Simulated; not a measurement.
# The cost of calculations on BeGaBSi

BeGaBSi (SMILES [Ga][Si]1=[B][Be]1) has 4 atoms, and is taken here as neutral and with spin multiplicity 1. A run at the r²SCAN-D4/def2-SVP level (73 basis functions) needed 3.9 s, on 1 thread of an Arm Neoverse N1.

Neighbour distances: Ga–Si 2.40 Å, B–Si 1.85 Å, Be–Si 2.46 Å, Be–B 1.66 Å. Single points, computed with an electronic-structure code. Each one ran with 1 thread of an Arm Neoverse N1.

| Method | Basis | Energy (hartree) | Wall time | Notes |
| --- | --- | --- | --- | --- |
| r²SCAN-D4 | def2-SVP (73 functions) | −2253.34394 | 3.9 s | no search from other starts |
| HF | STO-3G (37 functions) | −2224.99147 | 2.3 s |  |

No ratio is drawn from the two times, since the runs differ in settings.

The r²SCAN-D4/def2-SVP run was launched with `dft run input.yaml --threads 1 --pin off --max-ram 2610MiB --events-out events.jsonl --progress --plain --runs-dir runs`.

Times are wall-clock times, each measured once on a shared host, where other jobs can slow it. The program was a development build of December 2026, and later builds may differ in speed. Unless noted, its times include a search for a lower state from other starts. Results belong to these settings; their convergence is not shown here.
